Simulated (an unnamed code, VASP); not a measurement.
# MnN: results and run times by method

The system is a crystal of composition MnN.

Cell: 2 atoms, space group Fm-3m, edges of 2.904 Å, angles of 60°, 8.66 Å³ per atom. Single points with forces, stress and bands on a path, run with the unnamed code. Settings: a 14×14×14 k mesh; spin-polarised. Each one ran with 1 thread of an Arm Neoverse V1.

| Method | Basis | Gap (eV) | Pressure (GPa) | Net moment (μB) | Wall time | Notes |
| --- | --- | --- | --- | --- | --- | --- |
| LDA | all-electron LAPW | none | −21.1 | 2.68 | 47 s |  |
| PBEsol | all-electron LAPW | none | −10.6 | 2.81 | 54 s |  |
| r²SCAN | PAW, 500 eV | none | 12.1 | 3.47 | 20 s | also fields on a grid and field gradients |

No ratio to LDA is drawn for r²SCAN, since the runs differ in settings.

Another cell: 2 atoms, space group Fm-3m, edges of 2.738 Å, angles of 60°, 7.26 Å³ per atom. Single point with populations, run with VASP 6.6.1. Settings: plane waves to 520 eV with PAW (Mn_pv, N); a 5×5×5 k mesh; spin-polarised; PBE0. Result: no gap, pressure 48.1 GPa, net moment 2.22 μB.

Starting cell: 2 atoms, space group Fm-3m, edges of 2.885 Å, angles of 60°, 8.49 Å³ per atom. Relaxation of cell and atoms, computed with the unnamed code. Further output: populations. Settings: plane waves to 500 eV with PAW; an 8×8×8 k mesh; spin-polarised. r²SCAN took 8.1 s on 1 thread of a virtual AMD Turin (Zen 5). Result: relaxed volume 9.23 Å³/atom, no gap, net moment 3.70 μB.

Each step of the PBE0 run was launched with `mpirun -np 1 vasp_std > vasp.out`.

Times are wall-clock times, each measured once on a host shared with other jobs, which makes it rough. The times of the unnamed code are those of a development build of December 2026. With spin, its times can include a search for a lower state. The 5×5×5 mesh is coarse, and a denser one would cost more. Some runs may not have reached the lowest state. Results belong to these settings; their convergence is not shown here.
